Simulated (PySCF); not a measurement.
# C5H5F2NO2: results and run times by method

C5H5F2NO2 (SMILES CC1(OC(F)F)OC1C#N) has 15 atoms, and is taken here as neutral and with spin multiplicity 1. A TDDFT calculation at the PBE0/def2-SVPD level (252 basis functions) needed 57 s in PySCF, on 1 thread of an Arm Neoverse V1.

Neighbour distances include: C–F 1.34 to 1.36 Å, C–O 1.36 to 1.41 Å, C–N 1.14 Å, C–C 1.43 to 1.50 Å. TDDFT calculations with polarisability, run with PySCF 2.14.0 (with in-house routines). Settings: density fitting. Each run used 1 thread of an Arm Neoverse V1.
- PBE (pcSseg-0, 100 functions; 3 singlets and 5 triplets): 18 s; lowest singlet excitation 6.39 eV, HOMO–LUMO gap 6.16 eV
- PBE0 (def2-SVPD, 252 functions; 6 singlets and 2 triplets): 57 s; lowest singlet excitation 7.07 eV, HOMO–LUMO gap 8.61 eV

No ratio is drawn from the two times, since the runs differ in settings.

Times are wall-clock times, each measured once on a shared host, where other jobs can slow it. The results hold for the settings shown, and need not be converged.
